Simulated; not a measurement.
# NaSiNH3 at 6 levels of theory: results, times and hardware

NaSiNH3 has 6 atoms, and is taken here with a charge of −1 and with spin multiplicity 1. A run at the CCSD(T)/def2-TZVPPD level (171 basis functions) finished in 41 s, on 2 threads of an Intel Xeon Platinum 8259CL (Cascade Lake).

Neighbour distances: Na–Si 3.35 Å, Si–N 1.76 Å, Si–H 1.54 Å, N–H 1.01 Å. Single points, run with an electronic-structure code. Settings: def2-TZVPPD (171 functions). Each one ran with 2 threads of an Intel Xeon Platinum 8259CL (Cascade Lake).

| Method | Energy (hartree) | Correlation energy (hartree) | HOMO–LUMO gap (eV) | Wall time | Notes |
| --- | --- | --- | --- | --- | --- |
| PBE-D4 | −508.05744 | – | – | 2.6 s |  |
| r²SCAN-D4 | −508.28613 | – | – | 6.0 s |  |
| B3LYP-D4 | −508.43188 | – | – | 3.4 s |  |
| PBE0-D4 | −508.09311 | – | 1.59 | 2.9 s |  |
| ωB97M-V | −508.30853 | – | – | 12 s |  |
| CCSD(T) | −507.57092 | −0.58226 | – | 41 s | 7 frozen orbitals |

At the same numerical settings on the same kind of machine, r²SCAN-D4 took about 2.3 times as long as PBE-D4, ωB97M-V about 4.4 times and CCSD(T) about 16 times. The highest filled level lies above zero in at least one run, where the extra charge is then held only by the finite basis.

The CCSD(T) run was launched with `dft run in.yaml --threads 2 --pin off --events-out ev --progress --plain --max-ram 4352MiB`.

Each time is the wall time of a single run on a shared host, where other jobs can slow it. The program was a development build of December 2026, and later builds may differ in speed. Unless noted, its times include a search for a lower state from other starts. Results belong to these settings; their convergence is not shown here.
